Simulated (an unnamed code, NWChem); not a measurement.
# CH4BrClSi: results and run times by method

CH4BrClSi (SMILES C[SiH](Cl)Br) has 8 atoms, and is taken here as neutral and with spin multiplicity 1. A run at the CCSD(T)/def2-TZVPP level (219 basis functions) needed 57 s in the unnamed code, on 4 threads of an Intel Xeon Platinum 8488C (Sapphire Rapids).

Neighbour distances include: Si–Br 2.22 Å, Si–Cl 2.05 Å, Si–C 1.85 Å, Si–H 1.48 Å. Single points, computed with the unnamed code. Hardware for each run: 4 threads of an Intel Xeon Platinum 8488C (Sapphire Rapids).

| Method | Basis | Energy (hartree) | Correlation energy (hartree) | HOMO–LUMO gap (eV) | Dipole (D) | Wall time | Notes |
| --- | --- | --- | --- | --- | --- | --- | --- |
| LDA | def2-TZVPP (219 functions) | −3357.92081 | – | 6.25 | – | 1.0 s |  |
| BLYP-D4 | def2-TZVPP (219 functions) | −3364.52067 | – | 6.35 | – | 1.7 s |  |
| B97M-V | def2-TZVPP (219 functions) | −3363.86458 | – | 7.18 | – | 4.8 s |  |
| r²SCAN-D4 | def2-TZVPP (219 functions) | −3364.42408 | – | 7.08 | 2.02 | 2.9 s | also forces |
| BHLYP-D4 | def2-TZVPP (219 functions) | −3364.49489 | – | 10.77 | – | 2.3 s |  |
| HSE06-D4 | def2-TZVPP (219 functions) | −3363.89078 | – | 7.83 | – | 2.7 s |  |
| PBE0-D4 | def2-TZVPP (219 functions) | −3363.90360 | – | 8.60 | – | 2.4 s |  |
| B2PLYP | def2-TZVPP (219 functions) | −3363.84390 | – | – | – | 4.6 s | 20 frozen orbitals |
| MP2 | def2-QZVPP (406 functions) | −3362.40122 | −1.12187 | – | – | 14 s | 20 frozen orbitals |
| RPA@PBE | def2-TZVPP (219 functions) | −3362.39401 | −1.23938 | – | – | 3.4 s | 20 frozen orbitals |
| CCSD(T) | def2-TZVPP (219 functions) | −3362.04275 | −0.83651 | – | – | 57 s | 20 frozen orbitals |

At the same numerical settings on the same kind of machine, B2PLYP/def2-TZVPP took about 4.6 times as long as LDA/def2-TZVPP, RPA@PBE/def2-TZVPP about 3.4 times and CCSD(T)/def2-TZVPP about 57 times. No ratio to LDA/def2-TZVPP is drawn for r²SCAN-D4/def2-TZVPP or MP2/def2-QZVPP, since the runs differ in settings.

Neighbour distances include: Si–Br 2.22 Å, Si–Cl 2.05 Å, Si–C 1.85 Å, Si–H 1.48 Å. Single points with forces, run with NWChem 7.3.0. Each one ran with 1 thread of an Intel Xeon Platinum 8488C (Sapphire Rapids).

| Method | Basis | Energy (hartree) | Dipole (D) | Notes |
| --- | --- | --- | --- | --- |
| BP86 | def2-SVP | −3364.23110 | – |  |
| B3LYP | 6-31G* (96 functions) | −3364.19619 | 2.37 | Cartesian functions |

The CCSD(T)/def2-TZVPP run was launched with `dft run in.yaml --threads 4 --pin off --events-out ev --progress --plain --max-ram 10444MiB`.

Each time is the wall time of a single run on a host shared with other jobs, which makes it rough. The unnamed code was a development build of December 2026, and later builds may differ in speed. Unless noted, its times include a search for a lower state from other starts. Results belong to these settings; their convergence is not shown here.
